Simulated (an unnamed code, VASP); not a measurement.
# SrRhSn3 at 2 levels of theory: results, times and hardware

The system is a crystal of composition SrRhSn3. A run at the PBE0 level (5 atoms, 3×3×2 k mesh) finished in 36 min in VASP, with 1 MPI rank on an Intel Xeon Platinum 8488C (Sapphire Rapids).

Starting cell: 5 atoms, space group I4mm, edges of 4.816, 4.816 and 6.593 Å, angles of 68.6°, 68.6° and 90°, 26.19 Å³ per atom. Relaxation of cell and atoms, run with the unnamed code. Further output: DOS, Bader charges, populations and fields on a grid. Settings: plane waves to 420 eV with PAW; a 7×7×7 k mesh; no spin polarisation; started from an earlier run; PBE. Result: relaxed volume 26.35 Å³/atom, no gap.

The cell is the same as at the start above. Single point with forces and stress, run with VASP 6.6.1. Settings: plane waves to 400 eV with PAW (Rh_pv, Sn_d, Sr_sv); a 3×3×2 k mesh; no spin polarisation; symmetry off. PBE0 took 36 min with 1 MPI rank on an Intel Xeon Platinum 8488C (Sapphire Rapids). Result: no gap, pressure −2.6 GPa, largest force 0.297 eV/Å.

The time of PBE0 includes a first step with PBE, which took 29 s.

Each step of the PBE0 run was launched with `mpirun -np 1 vasp_std > vasp.out`.

Each time is the wall time of a single run on a shared host, where other jobs can slow it. The 3×3×2 mesh is coarse, and a denser one would cost more. The results hold for the settings shown, and need not be converged.
